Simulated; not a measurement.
# How long does HSE06 take for InSi47C47?

The system is a supercell of composition InSi47C47 with a charge of +2 per cell. A run at the HSE06 level (95 atoms, 1×1×1 shifted k mesh) took 21 s, on one NVIDIA H100 GPU and 4 threads of an AMD EPYC 7R13 (Zen 3). Every run below took under a minute.

Cell: 95 atoms, edges of 10.718, 10.718 and 10.129 Å, angles of 90°, 90° and 120°, 10.61 Å³ per atom. Single points with forces, computed with an electronic-structure code. Settings: a 1×1×1 shifted k mesh; spin-polarised; total moment held. Hardware for each run: one NVIDIA H100 GPU and 4 threads of an AMD EPYC 7R13 (Zen 3).

| Method | Basis | Gap (eV) | Largest force (eV/Å) | Net moment (μB) | Wall time |
| --- | --- | --- | --- | --- | --- |
| r²SCAN | PAW (an earlier set), 500 eV | 0.16 | 0.174 | 1.00 | 3.8 s |
| HSE06 | PAW (an earlier set), 420 eV | – | 0.365 | – | 21 s |

No ratio is drawn from the two times, since the runs differ in settings. At one k point in this cell, the results of HSE06 may be off.

Times are wall-clock times, each measured once on a shared host, where other jobs can slow it. Other jobs may have used the GPU too. The times of the program are those of a development build of December 2026. With spin, its times can include a search for a lower state. Gaps lie between the cell's highest filled and lowest empty level on the k mesh. The results hold for the settings shown, and need not be converged.
